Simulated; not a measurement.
# Timings for HfNH3BrCl2F: LDA and B3LYP

HfNH3BrCl2F has 9 atoms, and is taken here as neutral and with spin multiplicity 1. A geometry optimisation at the B3LYP-D4/def2-SVP level (143 basis functions) took 98 s, on 4 threads of an Arm Neoverse V1. Every run below took under five minutes.

Neighbour distances at the start include: Hf–Cl 2.36 Å, Hf–F 1.96 Å, Hf–N 2.01 Å, Br–H 1.50 Å. No bond of normal length joins HfNH2Cl2F and HBr, which come within 2.12 Å. Geometry optimisation, run with an electronic-structure code. Settings: def2-SVP (143 functions); core potential. B3LYP-D4 took 98 s on 4 threads of an Arm Neoverse V1. Result: energy −3698.64182 hartree, dipole 1.96 D.

Neighbour distances at the start include: Hf–Cl 2.32 Å, Hf–F 1.88 Å, Hf–N 2.15 Å, Br–H 1.51 Å. No bond of normal length joins HfNH2Cl2F and HBr, which come within 2.24 Å. Geometry optimisation, computed with an electronic-structure code. Settings: def2-SVP (143 functions); core potential. LDA took 51 s on 4 threads of an Arm Neoverse V1. Result: energy −3690.87117 hartree, dipole 5.63 D.

The B3LYP-D4 run was launched with `dft run input.yaml --threads 4 --pin off --max-ram 5120MiB --backend cpu --events-out ev --progress --plain --runs-dir out`.

Times are wall-clock times, each measured once on a shared host, where other jobs can slow it. The program was a development build of December 2026, and later builds may differ in speed. Unless noted, its times include a search for a lower state from other starts. Results belong to these settings; their convergence is not shown here.
